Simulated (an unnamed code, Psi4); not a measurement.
# The cost of calculations on CH2BF

CH2BF (SMILES B[C]F) has 5 atoms, and is taken here as neutral and with spin multiplicity 3, which need not be its ground state.

Neighbour distances: C–F 1.31 Å, B–C 1.47 Å, B–H 1.17 to 1.18 Å. Single points, run with the unnamed code. Settings: STO-3G (17 functions); unrestricted. Each run used 1 thread of an AMD EPYC 7R43 (Zen 3).

| Method | Energy (hartree) | Correlation energy (hartree) | Wall time | Notes |
| --- | --- | --- | --- | --- |
| BLYP | −161.57001 | – | 1.2 s |  |
| PBE | −161.44404 | – | 1.4 s |  |
| r²SCAN | −161.57709 | – | 2.9 s |  |
| HF | −160.87265 | – | 0.14 s |  |
| B3LYP | −161.63201 | – | 1.3 s |  |
| HSE06 | −161.46758 | – | 1.4 s |  |
| ωB97M-V | −161.62127 | – | 12 s |  |
| B2PLYP | −161.41325 | – | 1.2 s | 3 frozen orbitals |
| MP2 | −160.95281 | −0.08015 | 0.12 s | 3 frozen orbitals |
| RPA@PBE | −161.05932 | −0.22220 | 1.2 s | 3 frozen orbitals |
| CCSD(T) | −160.98643 | −0.11377 | 0.24 s | 3 frozen orbitals |
| CCSDT | −160.98764 | −0.11499 | 1.1 s | 3 frozen orbitals |
| CCSDT(Q) | −160.98771 | −0.11505 | 1.4 s | 3 frozen orbitals |
| CCSDTQ | −160.98757 | −0.11492 | 80 s | 3 frozen orbitals |
| full CI | −160.98752 | – | 40 s | 3 frozen orbitals |

No ratio to PBE is drawn for the higher levels, because of different settings or searches for a lower state. CCSDTQ lies 1.14 millihartree below CCSD(T).

The geometry is the same as above. Single points, computed with Psi4 1.11. Settings: unrestricted.

| Method | Basis | Energy (hartree) | Correlation energy (hartree) | Dipole (D) | Notes |
| --- | --- | --- | --- | --- | --- |
| BLYP | pcseg-2 (118 functions) | −163.89066 | – | 0.18 | also forces |
| SCAN | aug-pcseg-1 (87 functions) | −163.77006 | – | 0.06 | density fitting |
| HF | cc-pVTZ (118 functions) | −163.10466 | – | 0.64 | also forces |
| PBE0 | def2-SVP (52 functions) | −163.54638 | – | 0.06 |  |
| MP2 | cc-pVTZ (118 functions) | −163.55975 | −0.45509 | – | 3 frozen orbitals |
| CCSD | cc-pVTZ (118 functions) | −163.58683 | −0.48216 | – | 3 frozen orbitals |

No ratio to BLYP/pcseg-2 is drawn for the higher levels, since the runs differ in hardware or settings. MP2/cc-pVTZ gives 94 % of the correlation energy of CCSD/cc-pVTZ.

The CCSD/cc-pVTZ run was launched with `psi4 -i job.dat -o job.out -n 1`.

Times are wall-clock times, each measured once on a host shared with other jobs, which makes it rough. The times of the unnamed code are those of a development build of December 2026. Unless noted, its times include a search for a lower state from other starts. The results hold for the settings shown, and need not be converged.
